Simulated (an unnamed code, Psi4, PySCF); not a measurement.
The cost of calculations on C2H2N2S

C2H2N2S (SMILES c1nncs1) has 7 atoms, and is taken here as neutral and with spin multiplicity 1. A run at the CCSD(T)/def2-SVP level (84 basis functions) finished in 19 s in the unnamed code, on 1 thread of an Arm Neoverse V2.

Neighbour distances: C–S 1.71 Å, N–N 1.35 Å, C–N 1.29 Å, C–H 1.08 Å. Single points, computed with the unnamed code. Settings: def2-SVP (84 functions). Each one ran with 1 thread of an Arm Neoverse V2.

Method    Energy (hartree)  Correlation energy (hartree)  HOMO–LUMO gap (eV)  Wall time  Notes
PBE       −584.42500        –                             3.94                5.1 s
SVWN5     −581.88044        –                             3.77                3.6 s
r²SCAN    −584.67589        –                             4.46                11 s
HF        −582.99924        –                             13.54               2.5 s
B3LYP     −584.81517        –                             5.98                6.6 s
HSE06     −584.43694        –                             5.70                6.9 s
ωB97M-V   −584.72070        –                             11.06               58 s
PBE-QIDH  −584.26662        –                             –                   9.0 s      9 frozen orbitals
MP2       −583.71407        −0.71483                      –                   3.3 s      9 frozen orbitals
RPA@PBE   −584.04642        −1.09154                      –                   9.9 s      9 frozen orbitals
CCSD(T)   −583.76824        −0.76900                      –                   19 s       9 frozen orbitals

With matching settings and hardware, PBE-QIDH took about 1.8 times as long as PBE, MP2 about 0.65 times and RPA@PBE about 1.9 times. A ratio under one can come from fewer iterations or a quieter host. No ratio to PBE is drawn for r²SCAN or CCSD(T), since the runs differ in settings. MP2 gives 93 % of the correlation energy of CCSD(T).

The geometry is the same as above. Single points, run with Psi4 1.11. Settings: def2-SVP (84 functions).

Method      Energy (hartree)  Correlation energy (hartree)  HOMO–LUMO gap (eV)  Dipole (D)  Hardware                                        Notes
PBE         −584.42500        –                             3.94                3.07        1 thread, Intel Xeon Platinum 8375C (Ice Lake)  also forces
r²SCAN      −584.67592        –                             4.46                3.15        1 thread, Intel Xeon Platinum 8375C (Ice Lake)  also forces
HF          −582.99924        –                             13.54               3.66        1 thread, AMD EPYC 7R43 (Zen 3)
PBE0        −584.45321        –                             6.49                3.29        1 thread, Intel Xeon Platinum 8375C (Ice Lake)  also forces
DSD-PBEP86  −584.09477        –                             –                   –           1 thread, AMD EPYC 7R43 (Zen 3)                 9 frozen orbitals; density fitting for correlation
MP2         −583.71407        −0.71483                      –                   –           1 thread, AMD EPYC 7R43 (Zen 3)                 9 frozen orbitals
MP3         −583.72666        −0.72742                      –                   –           1 thread, AMD EPYC 7R43 (Zen 3)                 9 frozen orbitals
CCSD(T)     −583.76824        −0.76900                      –                   –           1 thread, AMD EPYC 9R45 (Zen 5)                 9 frozen orbitals

MP2 gives 93 % of the correlation energy of CCSD(T).

Neighbour distances at the start: C–S 1.75 Å, N–N 1.36 Å, C–N 1.31 Å, C–H 1.10 Å. Geometry optimisations, run with the unnamed code.

Method     Basis                       Energy (hartree)  Dipole (D)  Wall time  Hardware                                                 Notes
PBE-D4     def2-SVP (84 functions)     −584.43406        3.04        17 s       2 threads, Intel Xeon at 2.5 GHz (Skylake/Cascade Lake)
r²SCAN-D4  def2-TZVPP (194 functions)  −585.03470        3.20        73 s       4 threads, Intel Xeon at 2.5 GHz (Skylake/Cascade Lake)
B3LYP-D4   def2-TZVPP (194 functions)  −585.18367        3.34        67 s       4 threads, Intel Xeon at 2.5 GHz (Skylake/Cascade Lake)
B2PLYP     def2-TZVPP (194 functions)  −584.88661        –           68 s       4 threads, Arm Neoverse V2                               9 frozen orbitals

No ratio to PBE-D4/def2-SVP is drawn for r²SCAN-D4/def2-TZVPP, B3LYP-D4/def2-TZVPP or B2PLYP/def2-TZVPP, since the runs differ in hardware and settings.

Another geometry was used too. Neighbour distances: C–S 1.74 Å, N–N 1.32 Å, C–N 1.28 Å, C–H 1.07 Å. The geometry need not be a minimum. Single points, computed with PySCF 2.14.0. Hardware for each run: 1 thread of an Intel Xeon at 2.5 GHz (Skylake/Cascade Lake).

Method   Basis                    Energy (hartree)  Correlation energy (hartree)  HOMO–LUMO gap (eV)  Dipole (D)  Notes
BP86     6-31G** (84 functions)   −585.09464        –                             3.97                2.72        also forces
TPSS     6-31G** (84 functions)   −585.10752        –                             4.22                2.73        also forces
HF       def2-SVP (84 functions)  −582.99939        –                             13.52               3.49        also forces
PBE0     def2-SVP (84 functions)  −584.45184        –                             6.29                3.11        also forces
CCSD(T)  BFD-VDZ (75 functions)   −42.37372         −0.77193                      –                   –           core potential

No ratio to BP86/6-31G** is drawn for TPSS/6-31G**, PBE0/def2-SVP or CCSD(T)/BFD-VDZ, because of different settings or possibly different loads on the hosts. A busy host probably lengthened the runs of TPSS/6-31G** and PBE0/def2-SVP.

The CCSD(T)/def2-SVP (unnamed code) run was launched with:
    dft run job.yaml --threads 1 --pin off --max-ram 3480MiB --events-out events.jsonl --progress --plain --runs-dir runs

Each time is the wall time of a single run on a shared host, where other jobs can slow it. The times of the unnamed code are those of a development build of December 2026. Unless noted, its times include a search for a lower state from other starts. Results belong to these settings; their convergence is not shown here.
